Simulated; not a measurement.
# How long does r²SCAN take for ZrH2Cl4?

The system is a crystal of composition ZrH2Cl4. A run at the r²SCAN level (14 atoms, 4×4×4 k mesh) finished in 82 s, on 1 thread of an Arm Neoverse V2. Every run below took under five minutes.

Cell: 14 atoms, space group P2/c, edges of 9.367, 8.271 and 6.355 Å, angles of 90°, 99.6° and 90°, 34.68 Å³ per atom. Single points, computed with an electronic-structure code. Settings: a 4×4×4 k mesh; no spin polarisation. Hardware for each run: 1 thread of an Arm Neoverse V2.

| Method | Basis | Gap (eV) | Pressure (GPa) | Largest force (eV/Å) | Wall time | Notes |
| --- | --- | --- | --- | --- | --- | --- |
| PBE | PAW, 420 eV | 3.77 | – | – | 3.8 min | started from an earlier run; also bands on a path |
| r²SCAN | PAW, 500 eV | 4.18 | −0.4 | 0.294 | 82 s | also forces and stress |

No cost ratio is given, since the runs differ in settings.

The r²SCAN run was launched with `dft run input.yaml --threads 1 --pin off --max-ram 2560MiB --backend cpu --events-out ev --progress --plain --runs-dir out`.

Each time is the wall time of a single run on a host shared with other jobs, which makes it rough. The program was a development build of December 2026, and later builds may differ in speed. Gaps are read on the k mesh, which can miss the band edges. The results hold for the settings shown, and need not be converged.
